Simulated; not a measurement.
# The cost of calculations on GaSiAsH8

GaSiAsH8 has 11 atoms, and is taken here as neutral and with spin multiplicity 1. A run at the CCSD(T)/def2-TZVPP level (250 basis functions) needed 1.8 min, on 8 threads of an Arm Neoverse V2. Every run below took under five minutes.

Neighbour distances: Ga–As 2.43 Å, As–H 1.52 Å, Ga–H 1.57 Å, Si–H 1.48 to 1.51 Å. No bond of normal length joins GaAsH4 and SiH4, which come within 2.08 Å. Single points, run with an electronic-structure code. Each run used 8 threads of an Arm Neoverse V2.

| Method | Basis | Energy (hartree) | Correlation energy (hartree) | HOMO–LUMO gap (eV) | Wall time | Notes |
| --- | --- | --- | --- | --- | --- | --- |
| LDA | def2-TZVPP (250 functions) | −4447.45065 | – | – | 0.80 s |  |
| PBE-D4 | def2-TZVPP (250 functions) | −4454.22230 | – | – | 1.2 s |  |
| B97M-V | def2-TZVPP (250 functions) | −4454.16343 | – | – | 5.5 s |  |
| r²SCAN-D4 | def2-TZVPP (250 functions) | −4454.96629 | – | – | 2.6 s |  |
| HF | STO-3G (53 functions) | −4400.39302 | – | – | 0.20 s |  |
| B3LYP-D4 | def2-TZVPP (250 functions) | −4455.15746 | – | – | 1.9 s |  |
| PBE0-D4 | def2-TZVPP (250 functions) | −4454.36466 | – | 5.70 | 2.1 s |  |
| ωB97M-V | def2-TZVPP (250 functions) | −4454.73012 | – | – | 6.0 s |  |
| B2PLYP | def2-TZVPP (250 functions) | −4454.14338 | – | – | 3.4 s | 23 frozen orbitals |
| MP2 | def2-QZVPP (488 functions) | −4452.32560 | −1.20428 | – | 14 s | 23 frozen orbitals |
| RPA@PBE | def2-TZVPP (250 functions) | −4452.10173 | −1.15049 | – | 2.9 s | 23 frozen orbitals |
| CCSD(T) | def2-TZVPP (250 functions) | −4451.76085 | −0.73477 | – | 1.8 min | 23 frozen orbitals |

On like hardware and at like settings, B2PLYP/def2-TZVPP took about 2.7 times as long as PBE-D4/def2-TZVPP, RPA@PBE/def2-TZVPP about 2.3 times and CCSD(T)/def2-TZVPP about 88 times. No ratio to PBE-D4/def2-TZVPP is drawn for MP2/def2-QZVPP, since the runs differ in settings.

The CCSD(T)/def2-TZVPP run was launched with `dft run in.yaml --threads 8 --pin off --events-out ev --progress --plain --max-ram 19148MiB`.

Times are wall-clock times, each measured once on a host shared with other jobs, which makes it rough. The times of the program are those of a development build of December 2026. Unless noted, its times include a search for a lower state from other starts. Results belong to these settings; their convergence is not shown here.
